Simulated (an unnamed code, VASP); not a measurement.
# The cost of calculations on Ga6As6

The system is an interface cell of composition Ga6As6. A relaxation of the atoms and part of the cell at the r²SCAN level (12 atoms, 9×9×2 k mesh) took 2.1 min in the unnamed code, on 4 threads of an Intel Xeon Platinum 8375C (Ice Lake).

Starting cell: 12 atoms, edges of 4.006, 4.006 and 19.625 Å, angles of 90°, 90° and 120°. Relaxation of the atoms and part of the cell, computed with the unnamed code. Further output: fields on a grid. Settings: plane waves to 500 eV with PAW (an earlier set); a 9×9×2 k mesh; no spin polarisation. r²SCAN took 2.1 min on 4 threads of an Intel Xeon Platinum 8375C (Ice Lake). Result: gap 0.96 eV.

Another structure of this composition: 12 atoms, edges of 4.063, 4.063 and 19.976 Å, angles of 90°, 90° and 120°. Single point with forces, stress and fields on a grid, run with VASP 6.6.1. Settings: plane waves to 520 eV with PAW (As, Ga_d); a 9×9×2 k mesh; no spin polarisation; PBE. Result: no gap, largest force 0.021 eV/Å.

A busy host probably lengthened the run of PBE.

The r²SCAN run was launched with `dft run input.yaml --threads 4 --pin off --max-ram 10240MiB --backend cpu --events-out ev --progress --plain --runs-dir out`.

Times are wall-clock times, each measured once on a host shared with other jobs, which makes it rough. The times of the unnamed code are those of a development build of December 2026. Gaps lie between the cell's highest filled and lowest empty level on the k mesh. The results hold for the settings shown, and need not be converged.
